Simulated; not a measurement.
# The cost of calculations on CH4BrNOSi

CH4BrNOSi has 9 atoms, and is taken here with a charge of −1 and with spin multiplicity 2. A run at the B97/def2-TZVPD level (250 basis functions) took 32 s, on 4 threads of an AMD EPYC 7B13 (Zen 3). Every run below took under a minute.

Neighbour distances include: C–Br 1.92 Å, Si–N 1.74 Å, C–O 1.33 Å, C–N 1.24 Å. Single points, run with an electronic-structure code. Settings: unrestricted; density fitting. Each one ran with 4 threads of an AMD EPYC 7B13 (Zen 3).

| Method | Basis | Energy (hartree) | Wall time |
| --- | --- | --- | --- |
| LDA | aug-pcseg-2 (339 functions) | −3028.24110 | 14 s |
| B97 | def2-TZVPD (250 functions) | −3033.98621 | 32 s |

No cost ratio is given, since the runs differ in settings.

The B97/def2-TZVPD run was launched with `dft run in.yaml --threads 4 --pin off --events-out ev --progress --plain --max-ram 10444MiB`.

Times are wall-clock times, each measured once on a shared host, where other jobs can slow it. The times of the program are those of a development build of December 2026. Unless noted, its times include a search for a lower state from other starts. The results hold for the settings shown, and need not be converged.
